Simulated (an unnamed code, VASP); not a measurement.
# Os4Ru4H at 2 levels of theory: results, times and hardware

The system is a crystal of composition Os4Ru4H. A run at the r²SCAN level (9 atoms, 6×6×8 k mesh) finished in 22 min in VASP, with 1 MPI rank on an AMD EPYC (Zen 5).

Cell: 9 atoms, space group P3m1, edges of 5.481, 5.481 and 4.310 Å, angles of 90°, 90° and 120°, 12.46 Å³ per atom. Single points with forces and stress, run with VASP 6.6.1. Settings: a 6×6×8 k mesh; no spin polarisation.

| Method | Basis | Gap (eV) | Pressure (GPa) | Largest force (eV/Å) | Wall time | Hardware |
| --- | --- | --- | --- | --- | --- | --- |
| LDA | PAW (H, Os, Ru_pv), 600 eV | none | −8.6 | 0.069 | 5.7 min | 1 MPI rank, Intel Xeon |
| r²SCAN | PAW (H, Os, Ru_pv), 660 eV | none | 1.6 | 0.017 | 22 min | 1 MPI rank, AMD EPYC (Zen 5) |

No cost ratio is given, since the runs differ in hardware and settings. The time of r²SCAN includes a first step with PBE, which took 5.7 min.

Starting cell: 9 atoms, space group P-6m2, edges of 5.539, 5.539 and 4.289 Å, angles of 90°, 90° and 120°, 12.66 Å³ per atom. Relaxation of cell and atoms, computed with the unnamed code. Settings: plane waves to 500 eV with PAW; a 6×6×8 k mesh; no spin polarisation; r²SCAN. Result: relaxed volume 12.65 Å³/atom, no gap.

Each step of the r²SCAN (VASP) run was launched with `mpirun -np 1 vasp_std > vasp.out`.

Times are wall-clock times, each measured once on a host shared with other jobs, which makes it rough. The unnamed code was a development build of December 2026. The results hold for the settings shown, and need not be converged.
